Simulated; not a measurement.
C3H2OZn: results and run times by method

C3H2OZn has 7 atoms, and is taken here as neutral and with spin multiplicity 1. A run at the r²SCAN-D4/def2-SVP level (97 basis functions) took 4.8 s, on 1 thread of an Intel Xeon at 2.5 GHz (Skylake/Cascade Lake). Every run below took under ten seconds.

Neighbour distances: Zn–C 2.03 Å, C–O 1.16 Å, C–C 1.31 to 1.45 Å, C–H 1.09 to 1.11 Å. Single points, run with an electronic-structure code. Hardware for each run: 1 thread of an Intel Xeon at 2.5 GHz (Skylake/Cascade Lake).

Method     Basis                    Energy (hartree)  Wall time  Notes
r²SCAN-D4  def2-SVP (97 functions)  −1969.48072       4.8 s      no search from other starts
HF         STO-3G (40 functions)    −1944.29680       5.1 s

No cost ratio is given, since the runs differ in settings.

The r²SCAN-D4/def2-SVP run was launched with:
    dft run input.yaml --threads 1 --pin off --max-ram 2610MiB --events-out events.jsonl --progress --plain --runs-dir runs

Times are wall-clock times, each measured once on a shared host, where other jobs can slow it. The times of the program are those of a development build of December 2026. Unless noted, its times include a search for a lower state from other starts. Results belong to these settings; their convergence is not shown here.
